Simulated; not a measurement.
# NaGaTe2: results and run times by method

The system is a crystal of composition NaGaTe2. A run at the HSE06 level (4 atoms, 4×4×2 k mesh) needed 3.0 min, on 2 threads of an Arm Neoverse N1. Every run below took under five minutes.

Cell: 4 atoms, space group P-4m2, edges of 4.290, 4.290 and 7.441 Å, angles of 90°, 34.23 Å³ per atom. Single points with forces, stress and bands on a path, run with an electronic-structure code. Settings: no spin polarisation. Each one ran with 2 threads of an Arm Neoverse N1.
- PBE (plane waves to 420 eV with PAW; 6×6×4 mesh): 28 s; gap 0.33 eV, pressure 1.0 GPa, largest force 0.156 eV/Å
- r²SCAN (plane waves to 500 eV with PAW; 6×6×4 mesh): 32 s; gap 0.68 eV, pressure 0.0 GPa, largest force 0.000 eV/Å
- HSE06 (plane waves to 420 eV with PAW; 4×4×2 mesh): 3.0 min; gap 1.14 eV, pressure 0.1 GPa, largest force 0.047 eV/Å
- PBE0 (plane waves to 420 eV with PAW; 4×4×2 mesh): 2.7 min; gap 1.80 eV, pressure 0.1 GPa, largest force 0.063 eV/Å

No ratio to PBE is drawn for r²SCAN, HSE06 or PBE0, since the runs differ in settings.

Starting cell: 4 atoms, space group P-4m2, edges of 4.343, 4.343 and 7.493 Å, angles of 90°, 35.32 Å³ per atom. Relaxations of cell and atoms, run with an electronic-structure code. Settings: a 6×6×4 k mesh; no spin polarisation. Each run used 2 threads of an Arm Neoverse N1.
- LDA (plane waves to 420 eV with PAW): 57 s; relaxed volume 32.36 Å³/atom, gap 0.26 eV
- r²SCAN (plane waves to 500 eV with PAW): 1.9 min; relaxed volume 34.23 Å³/atom, gap 0.68 eV

No cost ratio is given, since the runs differ in settings.

The HSE06 run was launched with `dft run input.yaml --threads 2 --pin off --max-ram 2211MiB --backend cpu --events-out ev --progress --plain --runs-dir out`.

Times are wall-clock times, each measured once on a shared host, where other jobs can slow it. The times of the program are those of a development build of December 2026. Gaps are read on the k mesh, which can miss the band edges. Results belong to these settings; their convergence is not shown here.
